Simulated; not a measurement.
# What MP2 and CCSD(T) cost for C5H7PSi

C5H7PSi (SMILES [SiH3]c1ccpcc1) has 14 atoms, and is taken here as neutral and with spin multiplicity 3, which need not be its ground state. A run at the CCSD(T)/def2-SVP level (141 basis functions) needed 95 s, on 4 threads of an Arm Neoverse V1. Every run below took under five minutes.

Neighbour distances include: C–P 1.85 Å, Si–C 1.88 Å, C–C 1.36 to 1.46 Å, Si–H 1.49 to 1.50 Å. Single points, computed with an electronic-structure code. Settings: unrestricted. Each one ran with 4 threads of an Arm Neoverse V1.

| Method | Basis | Energy (hartree) | Correlation energy (hartree) | Wall time | Notes |
| --- | --- | --- | --- | --- | --- |
| MP2 | def2-TZVPP (337 functions) | −824.07327 | −0.97920 | 26 s | 15 frozen orbitals |
| CCSD(T) | def2-SVP (141 functions) | −823.58926 | −0.92543 | 95 s | 15 frozen orbitals |

No ratio is drawn from the two times, since the runs differ in settings. ⟨S²⟩ of the unrestricted determinant reaches 2.40, against 2.00 for a pure spin state.

The CCSD(T)/def2-SVP run was launched with `dft run input.yaml --threads 4 --pin off --max-ram 7830MiB --events-out events.jsonl --progress --plain --runs-dir runs`.

Times are wall-clock times, each measured once on a shared host, where other jobs can slow it. The times of the program are those of a development build of December 2026. Unless noted, its times include a search for a lower state from other starts. The results hold for the settings shown, and need not be converged.
